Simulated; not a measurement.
# The cost of calculations on TlAs3Te

The system is a crystal of composition TlAs3Te. A relaxation of cell and atoms at the r²SCAN+rVV10 level (10 atoms, 4×4×4 k mesh) took 2.4 min, on 4 threads of an Arm Neoverse V1. Every run below took under five minutes.

Starting cell: 10 atoms, space group R3c, edges of 7.076 Å, angles of 63.9°, 27.19 Å³ per atom. Relaxation of cell and atoms, run with an electronic-structure code. Settings: plane waves to 500 eV with PAW; a 4×4×4 k mesh; no spin polarisation. r²SCAN+rVV10 took 2.4 min on 4 threads of an Arm Neoverse V1. Result: relaxed volume 28.62 Å³/atom, no gap.

Starting cell: 10 atoms, space group R3c, edges of 7.514 Å, angles of 58.7°, 29.13 Å³ per atom. Relaxation of cell and atoms, computed with an electronic-structure code. Further output: fields on a grid. Settings: plane waves to 420 eV with PAW; a 4×4×4 k mesh; no spin polarisation. PBEsol took 3.1 min on 4 threads of an Arm Neoverse V1. Result: relaxed volume 27.19 Å³/atom, no gap.

The r²SCAN+rVV10 run was launched with `dft run input.yaml --threads 4 --pin off --max-ram 4608MiB --backend cpu --events-out ev --progress --plain --runs-dir out`.

Each time is the wall time of a single run on a shared host, where other jobs can slow it. The program was a development build of December 2026, and later builds may differ in speed. The results hold for the settings shown, and need not be converged.
